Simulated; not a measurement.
# What PBE and CCSD(T) cost for B6Sb

B6Sb has 7 atoms, and is taken here with a charge of −1 and with spin multiplicity 1. A run at the CCSD(T)/def2-SVPD level (152 basis functions) finished in 31 s, on 4 threads of an Arm Neoverse V2, building on an earlier run. Every run below took under a minute.

Neighbour distances: B–Sb 2.25 to 2.27 Å, B–B 1.56 to 1.91 Å. Single points, run with an electronic-structure code. Settings: no search from other starts; core potential; started from an earlier run. Hardware for each run: 4 threads of an Arm Neoverse V2.

| Method | Basis | Energy (hartree) | Correlation energy (hartree) | HOMO–LUMO gap (eV) | Wall time | Notes |
| --- | --- | --- | --- | --- | --- | --- |
| PBE-D4 | def2-TZVPD (278 functions) | −389.04933 | – | 1.40 | 4.4 s | also forces |
| r²SCAN-D4 | def2-TZVPD (278 functions) | −389.26701 | – | 1.58 | 8.0 s |  |
| HSE06-D4 | def2-TZVPD (278 functions) | −389.05671 | – | 2.15 | 6.0 s |  |
| PBE0-D4 | def2-TZVPD (278 functions) | −389.06919 | – | 2.89 | 6.5 s |  |
| r²SCANh-D4 | def2-TZVPD (278 functions) | −389.24660 | – | 2.15 | 9.0 s |  |
| PBE-QIDH | def2-TZVPD (278 functions) | −388.83056 | – | – | 11 s | 10 frozen orbitals |
| MP2 | def2-TZVPD (278 functions) | −388.15941 | −1.01885 | – | 6.0 s | 10 frozen orbitals |
| CCSD(T) | def2-SVPD (152 functions) | −387.74223 | −0.75712 | – | 31 s | 10 frozen orbitals |

No ratio to PBE-D4/def2-TZVPD is drawn for the higher levels, since the runs differ in settings.

The CCSD(T)/def2-SVPD run was launched with `dft run in.yaml --threads 4 --pin off --events-out ev --progress --plain --max-ram 4787MiB`.

Each time is the wall time of a single run on a shared host, where other jobs can slow it. The times of the program are those of a development build of December 2026. Results belong to these settings; their convergence is not shown here.
